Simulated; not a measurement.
# How long does r²SCAN take for Cs2AgAlBr6?

The system is a crystal of composition Cs2AgAlBr6. A run at the r²SCAN level (10 atoms, 4×4×4 k mesh) finished in 96 s, on 2 threads of an Intel Xeon at 2.5 GHz (Skylake/Cascade Lake).

Cell: 10 atoms, space group Fm-3m, edges of 7.734 Å, angles of 60°, 32.71 Å³ per atom. Single points with forces and stress, run with an electronic-structure code. Settings: a 4×4×4 k mesh; no spin polarisation.
- PBE (plane waves to 420 eV with PAW): 4.8 s on 2 threads of an Arm Neoverse V2; gap 1.19 eV, pressure 0.0 GPa, largest force 0.004 eV/Å
- r²SCAN (plane waves to 500 eV with PAW; also Bader charges and fields on a grid): 96 s on 2 threads of an Intel Xeon at 2.5 GHz (Skylake/Cascade Lake); gap 1.83 eV, pressure −1.0 GPa, largest force 0.071 eV/Å

No ratio is drawn from the two times, since the runs differ in hardware and settings.

The r²SCAN run was launched with `dft run input.yaml --threads 2 --pin off --max-ram 4096MiB --backend cpu --events-out ev --progress --plain --runs-dir out`.

Times are wall-clock times, each measured once on a shared host, where other jobs can slow it. The program was a development build of December 2026, and later builds may differ in speed. Gaps are read on the k mesh, which can miss the band edges. Results belong to these settings; their convergence is not shown here.
